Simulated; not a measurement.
# CH4BFSi at 6 levels of theory: results, times and hardware

CH4BFSi has 8 atoms, and is taken here as neutral and with spin multiplicity 1. A run at the CCSD(T)/def2-TZVPP level (191 basis functions) needed 54 s, on 2 threads of an Arm Neoverse V2. Every run below took under a minute.

Neighbour distances include: Si–F 1.67 Å, Si–C 1.83 Å, B–C 1.42 Å, C–H 1.09 Å. No bond of normal length joins CH3BFSi and H, which come within 0.80 Å. Single points, run with an electronic-structure code. Settings: def2-TZVPP (191 functions). Hardware for each run: 2 threads of an Arm Neoverse V2.

| Method | Energy (hartree) | Correlation energy (hartree) | HOMO–LUMO gap (eV) | Wall time | Notes |
| --- | --- | --- | --- | --- | --- |
| PBE-D4 | −454.37696 | – | – | 2.7 s |  |
| r²SCAN-D4 | −454.60047 | – | – | 5.5 s |  |
| B3LYP-D4 | −454.75285 | – | – | 3.5 s |  |
| PBE0-D4 | −454.40916 | – | 4.48 | 3.5 s |  |
| ωB97M-V | −454.63274 | – | – | 9.5 s |  |
| CCSD(T) | −453.95490 | −0.70192 | – | 54 s | 8 frozen orbitals |

At the same numerical settings on the same kind of machine, r²SCAN-D4 took about 2.0 times as long as PBE-D4, ωB97M-V about 3.5 times and CCSD(T) about 20 times.

The CCSD(T) run was launched with `dft run in.yaml --threads 2 --pin off --events-out ev --progress --plain --max-ram 4352MiB`.

Each time is the wall time of a single run on a host shared with other jobs, which makes it rough. The program was a development build of December 2026, and later builds may differ in speed. Unless noted, its times include a search for a lower state from other starts. The results hold for the settings shown, and need not be converged.
